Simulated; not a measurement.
# Timings for Pb33S32: PBEsol and HSE06

The system is a supercell of composition Pb33S32 with a charge of +1 per cell. A run at the HSE06 level (65 atoms, 1×1×1 shifted k mesh) took 2.4 min, on one NVIDIA H100 GPU and 4 threads of an AMD EPYC 7R13 (Zen 3). Every run below took under five minutes.

Cell: 65 atoms, edges of 11.800 Å, angles of 90°, 25.28 Å³ per atom. Single point with forces, populations and analysis of states, computed with an electronic-structure code. Settings: plane waves to 420 eV with PAW; a 1×1×1 shifted k mesh; spin-polarised; symmetry off. HSE06 took 2.4 min on one NVIDIA H100 GPU and 4 threads of an AMD EPYC 7R13 (Zen 3). Result: largest force 0.173 eV/Å.

At one k point in this cell, the results of HSE06 may be off.

Starting cell: 65 atoms, edges of 11.800 Å, angles of 90°, 25.28 Å³ per atom. Its atoms' positions may differ from those above. Relaxation of the atoms, computed with an electronic-structure code. Further output: populations. Settings: plane waves to 420 eV with PAW; a 1×1×1 shifted k mesh; spin-polarised; symmetry off. PBEsol took 56 s on one NVIDIA H100 GPU and 4 threads of an AMD EPYC 7R13 (Zen 3). Result: gap 0.19 eV, net moment 1.00 μB.

The HSE06 run was launched with `dft run in.yaml --threads 4 --pin off --max-ram 61750MiB --runs-dir r --events-out ev --progress --plain --backend cuda --devices 0, --max-vram 37GiB`.

Times are wall-clock times, each measured once on a host shared with other jobs, which makes it rough. Other jobs may have used the GPU too. The times of the program are those of a development build of December 2026. With spin, its times can include a search for a lower state. Gaps lie between the cell's highest filled and lowest empty level on the k mesh. Results belong to these settings; their convergence is not shown here.
